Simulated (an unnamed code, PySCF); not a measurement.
# The cost of calculations on C4H8GeSSi

C4H8GeSSi (SMILES [GeH3][SiH2]c1cccs1) has 15 atoms, and is taken here as neutral and with spin multiplicity 1. A run at the CCSD(T)/def2-SVP level (164 basis functions) finished in 61 s in the unnamed code, on 4 threads of an Arm Neoverse V1.

Neighbour distances include: Ge–Si 2.38 Å, C–S 1.72 to 1.74 Å, Si–C 1.87 Å, C–C 1.38 to 1.42 Å. Single points, run with the unnamed code. Each run used 4 threads of an Arm Neoverse V1.
- MP2 (def2-TZVPP, 368 functions; 23 frozen orbitals): 19 s; energy −2919.22215 hartree, correlation energy −1.20037 hartree
- CCSD(T) (def2-SVP, 164 functions; 23 frozen orbitals): 61 s; energy −2918.43712 hartree, correlation energy −1.09208 hartree

No cost ratio is given, since the runs differ in settings.

Another geometry was used too. Neighbour distances include: Ge–Si 2.34 Å, C–S 1.72 to 1.74 Å, Si–C 1.87 Å, C–C 1.36 to 1.41 Å. TDDFT calculation with polarisability, run with PySCF 2.14.0 (with in-house routines). Settings: def2-SVPD (233 functions); density fitting; PBE0 (6 singlets and 2 triplets). Result: lowest singlet excitation 5.37 eV, HOMO–LUMO gap 6.07 eV.

Another geometry was used too. Neighbour distances include: Ge–Si 2.34 Å, C–S 1.72 to 1.73 Å, Si–C 1.87 Å, C–C 1.36 to 1.41 Å. Single point, computed with the unnamed code. Settings: def2-SVP (164 functions); no search from other starts. r²SCAN-D4 took 3.6 s on 4 threads of an Arm Neoverse V1. Result: energy −2921.17460 hartree.

The CCSD(T)/def2-SVP run was launched with `dft run input.yaml --threads 4 --pin off --max-ram 7830MiB --events-out events.jsonl --progress --plain --runs-dir runs`.

Times are wall-clock times, each measured once on a shared host, where other jobs can slow it. The times of the unnamed code are those of a development build of December 2026. Unless noted, its times include a search for a lower state from other starts. Results belong to these settings; their convergence is not shown here.
